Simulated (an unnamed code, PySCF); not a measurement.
# Timings for SiH3O4: PBE, CCSD(T) and more

SiH3O4 has 8 atoms, and is taken here with a charge of −1 and with spin multiplicity 1. A run at the CCSD(T)/def2-QZVPPD level (439 basis functions) took 44 s in the unnamed code, on one NVIDIA H100 GPU and 2 threads of an AMD EPYC 7R13 (Zen 3).

Neighbour distances: Si–O 1.56 to 1.68 Å, O–H 0.96 Å. Single points, run with PySCF 2.14.0. Settings: density fitting. Each run used 2 threads of an Arm Neoverse V2.

| Method | Basis | Energy (hartree) | Correlation energy (hartree) | HOMO–LUMO gap (eV) | Notes |
| --- | --- | --- | --- | --- | --- |
| PBE-D4 | def2-TZVPPD (259 functions) | −592.14434 | – | 3.49 |  |
| SVWN5 | def2-TZVPPD (259 functions) | −589.32402 | – | 3.72 |  |
| r²SCAN-D4 | def2-TZVPPD (259 functions) | −592.43580 | – | 4.28 |  |
| B3LYP-D4 | def2-TZVPPD (259 functions) | −592.63522 | – | 5.04 |  |
| PBE0-D4 | def2-TZVPPD (259 functions) | −592.16274 | – | 5.51 |  |
| ωB97M-V | def2-TZVPPD (259 functions) | −592.50729 | – | 8.52 |  |
| PBE-QIDH | def2-TZVPPD (259 functions) | −592.04276 | – | – | 9 frozen orbitals |
| MP2 | def2-TZVPPD (259 functions) | −591.61900 | −1.10251 | – | 9 frozen orbitals |
| CCSD(T) | def2-SVPD (140 functions) | −590.98145 | −0.94180 | – | 9 frozen orbitals |

Neighbour distances: Si–O 1.56 to 1.68 Å, O–H 0.96 Å. Single points, computed with the unnamed code.

| Method | Basis | Energy (hartree) | Correlation energy (hartree) | HOMO–LUMO gap (eV) | Wall time | Hardware | Notes |
| --- | --- | --- | --- | --- | --- | --- | --- |
| PBE-D4 | def2-TZVPPD (259 functions) | −592.14423 | – | 3.50 | 4.6 s | 2 threads, AMD EPYC 7R13 (Zen 3) | also forces |
| r²SCAN-D4 | def2-TZVPPD (259 functions) | −592.43572 | – | 4.28 | 7.5 s | 2 threads, AMD EPYC 7R13 (Zen 3) | also forces |
| B3LYP-D4 | def2-TZVPPD (259 functions) | −592.63515 | – | 5.04 | 11 s | 2 threads, AMD EPYC 7R13 (Zen 3) | also forces |
| B2PLYP | def2-TZVPPD (259 functions) | −592.30346 | – | – | 13 s | 2 threads, AMD EPYC 7R13 (Zen 3) | 9 frozen orbitals |
| CCSD(T) | def2-QZVPPD (439 functions) | −591.76604 | −1.22686 | – | 44 s | 1 × NVIDIA H100 + 2 threads, AMD EPYC 7R13 (Zen 3) | 9 frozen orbitals |

No ratio to PBE-D4/def2-TZVPPD is drawn for the higher levels, because of different hardware or settings or possibly different loads on the hosts.

Another geometry was used too. Neighbour distances: Si–O 1.49 to 1.52 Å, O–H 0.88 Å. The geometry need not be a minimum. Single point, computed with the unnamed code. Settings: x2c-TZVPPall (208 functions); unrestricted. RPA@HF (9 frozen orbitals) took 2.2 s on 4 threads of an Intel Xeon 6975P-C (Granite Rapids). Result: energy −592.43866 hartree, correlation energy −1.22010 hartree.

Neighbour distances at the start: Si–O 1.54 to 1.71 Å, O–H 0.95 Å. Geometry optimisation, computed with the unnamed code. Settings: def2-TZVPD (230 functions). PBE0-D4 took 2.2 min on one NVIDIA H100 GPU and 2 threads of an AMD EPYC 7R13 (Zen 3). Result: energy −592.15887 hartree.

The CCSD(T)/def2-QZVPPD run was launched with `dft run in.yaml --threads 2 --pin off --events-out ev --progress --plain --max-ram 32768MiB --backend cuda --devices 0, --max-vram 18GiB`.

Each time is the wall time of a single run on a shared host, where other jobs can slow it. Other jobs may have used the GPU too. The unnamed code was a development build of December 2026, and later builds may differ in speed. Unless noted, its times include a search for a lower state from other starts. The results hold for the settings shown, and need not be converged.
